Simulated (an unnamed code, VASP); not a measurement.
# How long does HSE06 take for Sn12Ge8?

The system is an interface cell of composition Sn12Ge8. A run at the HSE06 level (20 atoms, 4×4×1 k mesh) took 23 s in the unnamed code, on one NVIDIA GB200 GPU and 8 threads of an Arm Neoverse V2.

Cell: 20 atoms, edges of 4.013, 4.013 and 34.790 Å, angles of 90°. Single points with forces, populations and analysis of states, run with the unnamed code. Settings: a 4×4×1 k mesh; no spin polarisation. Each run used one NVIDIA GB200 GPU and 8 threads of an Arm Neoverse V2.

| Method | Basis | Gap (eV) | Largest force (eV/Å) | Wall time |
| --- | --- | --- | --- | --- |
| r²SCAN | PAW, 500 eV | none | 0.244 | 2.7 s |
| HSE06 | PAW, 420 eV | none | 0.249 | 23 s |

No cost ratio is given, since the runs differ in settings.

The cell is the same as above. Single points with forces and stress, computed with VASP 6.6.1. Settings: no spin polarisation.

| Method | Basis | k mesh | Gap (eV) | Largest force (eV/Å) | Hardware | Notes |
| --- | --- | --- | --- | --- | --- | --- |
| PBEsol | PAW (Ge_d, Sn_d), 410 eV | 6×6×1 | none | 0.027 | 1 MPI rank, Intel Xeon | also fields on a grid |
| r²SCAN | PAW (Ge_d, Sn_d), 450 eV | 4×4×1 | none | 0.195 | 1 MPI rank, AMD EPYC (Zen 5) |  |

The HSE06 run was launched with `dft run in.yaml --threads 8 --pin off --max-ram 118750MiB --runs-dir r --events-out ev --progress --plain --backend cuda --devices 0, --max-vram 170GiB`.

Times are wall-clock times, each measured once on a shared host, where other jobs can slow it. Other jobs may have used the GPU too. The times of the unnamed code are those of a development build of December 2026. The results hold for the settings shown, and need not be converged.
